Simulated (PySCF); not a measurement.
# The cost of calculations on C7H10N2

C7H10N2 (SMILES CN=CC(C#N)=C(C)C) has 19 atoms, and is taken here as neutral and with spin multiplicity 1. An NMR calculation at the PBE0/pcSseg-1 level (203 basis functions) took 32 s in PySCF, on 1 thread of an Arm Neoverse V1. Every run below took under five minutes.

Neighbour distances: C–N 1.16 to 1.44 Å, C–C 1.36 to 1.49 Å, C–H 1.10 Å. TDDFT calculation with polarisability, run with PySCF 2.14.0 (with in-house routines). Settings: def2-SVPD (260 functions); density fitting; continuum solvent, cyclohexane. CAM-B3LYP (6 singlets) took 69 s on 1 thread of an Arm Neoverse V1. Result: lowest singlet excitation 4.43 eV, HOMO–LUMO gap 8.06 eV.

The geometry is the same as above. NMR calculation, run with PySCF 2.14.0 (with in-house routines). Settings: pcSseg-1 (203 functions); density fitting; continuum solvent, cyclohexane. PBE0 took 32 s on 1 thread of an Arm Neoverse V1. Result: mean C shielding 90.3 ppm, mean H shielding 28.05 ppm, HOMO–LUMO gap 5.55 eV.

Each time is the wall time of a single run on a host shared with other jobs, which makes it rough. Results belong to these settings; their convergence is not shown here.
